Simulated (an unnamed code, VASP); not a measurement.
What PBE and r²SCAN cost for P

The system is a crystal of composition P. A run at the r²SCAN level (2 atoms, 18×18×18 k mesh) finished in 72 s in the unnamed code, on 1 thread of an Intel Xeon at 2.7 GHz.

Cell: 2 atoms, space group R-3m, edges of 3.669 Å, angles of 56.6°, 16.11 Å³ per atom. Single points with forces, stress, bands on a path, DOS, Bader charges and populations, run with the unnamed code. Settings: an 18×18×18 k mesh; no spin polarisation. Each run used 1 thread of an Intel Xeon at 2.7 GHz.

Method  Basis        Gap (eV)  Pressure (GPa)  Largest force (eV/Å)  Wall time  Notes
PBE     PAW, 420 eV  none      0.0             0.000                 81 s
r²SCAN  PAW, 500 eV  none      −1.3            0.198                 72 s       also fields on a grid

No ratio is drawn from the two times, since the runs differ in settings.

Starting cell: 1 atom, space group P6/mmm, edges of 2.590, 2.590 and 2.483 Å, angles of 90°, 90° and 120°, 14.43 Å³ per atom. Relaxation of cell and atoms, computed with VASP 6.6.1. Settings: plane waves to 600 eV with PAW (P); a 9×9×8 k mesh; no spin polarisation. r²SCAN result: relaxed volume 14.78 Å³/atom, no gap.

The r²SCAN (unnamed code) run was launched with:
    dft run input.yaml --threads 1 --pin off --max-ram 2560MiB --backend cpu --events-out ev --progress --plain --runs-dir out

Times are wall-clock times, each measured once on a host shared with other jobs, which makes it rough. The unnamed code was a development build of December 2026, and later builds may differ in speed. The results hold for the settings shown, and need not be converged.
